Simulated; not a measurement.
# The cost of calculations on RbSb2

The system is a crystal of composition RbSb2. A relaxation of cell and atoms at the r²SCAN+rVV10 level (6 atoms, 6×6×6 k mesh) needed 2.2 min, on 2 threads of an Intel Xeon Platinum 8259CL (Cascade Lake). Every run below took under five minutes.

Starting cell: 6 atoms, space group I-42d, edges of 6.505 Å, angles of 120°, 120° and 89.9°, 32.43 Å³ per atom. Relaxation of cell and atoms, computed with an electronic-structure code. Further output: fields on a grid. Settings: plane waves to 500 eV with PAW; a 6×6×6 k mesh; no spin polarisation. r²SCAN+rVV10 took 2.2 min on 2 threads of an Intel Xeon Platinum 8259CL (Cascade Lake). Result: relaxed volume 32.42 Å³/atom, no gap.

Starting cell: 6 atoms, space group I-42d, edges of 7.122 Å, angles of 121.4°, 121.4° and 87.6°, 41.63 Å³ per atom. Relaxation of cell and atoms, computed with an electronic-structure code. Settings: plane waves to 420 eV with PAW; a 4×4×4 k mesh; no spin polarisation. PBEsol took 2.0 min on 2 threads of an Intel Xeon Platinum 8259CL (Cascade Lake). Result: relaxed volume 32.43 Å³/atom, no gap.

The r²SCAN+rVV10 run was launched with `dft run input.yaml --threads 2 --pin off --max-ram 2211MiB --backend cpu --events-out ev --progress --plain --runs-dir out`.

Times are wall-clock times, each measured once on a host shared with other jobs, which makes it rough. The times of the program are those of a development build of December 2026. Results belong to these settings; their convergence is not shown here.
